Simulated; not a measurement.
# What r²SCAN and CCSD(T) cost for C6H12Si

C6H12Si (SMILES C=CC[SiH](C)C=C) has 19 atoms, and is taken here as neutral and with spin multiplicity 1. A run at the CCSD(T)/def2-SVP level (162 basis functions) needed 2.4 min, on 2 threads of an Intel Xeon at 2.5 GHz (Skylake/Cascade Lake). Every run below took under five minutes.

Neighbour distances: Si–C 1.88 to 1.91 Å, C–C 1.34 to 1.50 Å, Si–H 1.50 Å, C–H 1.09 to 1.10 Å. Single points, run with an electronic-structure code. Each one ran with 2 threads of an Intel Xeon at 2.5 GHz (Skylake/Cascade Lake).
- MP2 (def2-TZVPP, 396 functions; 11 frozen orbitals): 69 s; energy −524.32750 hartree, correlation energy −1.12518 hartree
- CCSD(T) (def2-SVP, 162 functions; 11 frozen orbitals): 2.4 min; energy −523.88446 hartree, correlation energy −1.04310 hartree

No cost ratio is given, since the runs differ in settings.

Another geometry was used too. Neighbour distances: Si–C 1.89 to 1.92 Å, C–C 1.32 to 1.49 Å, Si–H 1.48 Å, C–H 1.08 to 1.09 Å. Single point, run with an electronic-structure code. Settings: def2-SVP (162 functions); no search from other starts. r²SCAN-D4 took 8.1 s on 2 threads of an Intel Xeon at 2.5 GHz (Skylake/Cascade Lake). Result: energy −524.88069 hartree, HOMO–LUMO gap 5.02 eV.

The CCSD(T)/def2-SVP run was launched with `dft run input.yaml --threads 2 --pin off --max-ram 5220MiB --events-out events.jsonl --progress --plain --runs-dir runs`.

Each time is the wall time of a single run on a host shared with other jobs, which makes it rough. The program was a development build of December 2026, and later builds may differ in speed. Unless noted, its times include a search for a lower state from other starts. The results hold for the settings shown, and need not be converged.
